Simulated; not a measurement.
# The cost of calculations on C2H6OS2

C2H6OS2 (SMILES COCSS) has 11 atoms, and is taken here as neutral and with spin multiplicity 3, which need not be its ground state. A run at the LC-ωPBE/STO-3G level (39 basis functions) finished in 1.4 s, on 4 threads of an Intel Xeon 6975P-C (Granite Rapids).

Neighbour distances include: S–S 2.04 Å, C–S 1.82 Å, C–O 1.38 to 1.41 Å, S–H 1.35 Å. Single point, computed with an electronic-structure code. Settings: STO-3G (39 functions); unrestricted. LC-ωPBE took 1.4 s on 4 threads of an Intel Xeon 6975P-C (Granite Rapids). Result: energy −940.03889 hartree.

Another geometry was used too. Neighbour distances include: S–S 2.04 Å, C–S 1.72 Å, C–O 1.57 to 1.61 Å, S–H 1.15 Å. The geometry need not be a minimum. Single point with forces, run with an electronic-structure code. Settings: aug-cc-pVDZ (177 functions); unrestricted. BLYP took 7.5 s on 4 threads of an Intel Xeon 6975P-C (Granite Rapids). Result: energy −951.13667 hartree, dipole 2.43 D.

The LC-ωPBE/STO-3G run was launched with `dft run in.yaml --threads 4 --pin off --events-out ev --progress --plain --max-ram 10444MiB`.

Times are wall-clock times, each measured once on a host shared with other jobs, which makes it rough. The program was a development build of December 2026, and later builds may differ in speed. Unless noted, its times include a search for a lower state from other starts. The results hold for the settings shown, and need not be converged.
